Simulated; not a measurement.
# Timings for CH4SeSi: PBE, CCSD(T) and more

CH4SeSi has 7 atoms, and is taken here as neutral and with spin multiplicity 1. A run at the CCSD(T)/def2-TZVPP level (177 basis functions) finished in 55 s, on 2 threads of an Arm Neoverse V2. Every run below took under a minute.

Neighbour distances: C–Se 1.75 Å, Si–C 1.86 Å, Se–H 1.52 Å, Si–H 1.49 to 1.50 Å. Single points, run with an electronic-structure code. Settings: def2-TZVPP (177 functions). Each one ran with 2 threads of an Arm Neoverse V2.
- PBE-D4: 1.9 s; energy −2730.90512 hartree
- r²SCAN-D4: 4.2 s; energy −2731.40322 hartree
- B3LYP-D4: 2.9 s; energy −2731.53716 hartree
- PBE0-D4: 2.7 s; energy −2731.01000 hartree, HOMO–LUMO gap 3.79 eV
- ωB97M-V: 9.5 s; energy −2731.28117 hartree
- CCSD(T) (15 frozen orbitals): 55 s; energy −2729.49687 hartree, correlation energy −0.61170 hartree

With matching settings and hardware, r²SCAN-D4 took about 2.2 times as long as PBE-D4, ωB97M-V about 4.9 times and CCSD(T) about 28 times.

The CCSD(T) run was launched with `dft run in.yaml --threads 2 --pin off --events-out ev --progress --plain --max-ram 4352MiB`.

Each time is the wall time of a single run on a shared host, where other jobs can slow it. The program was a development build of December 2026, and later builds may differ in speed. Unless noted, its times include a search for a lower state from other starts. The results hold for the settings shown, and need not be converged.
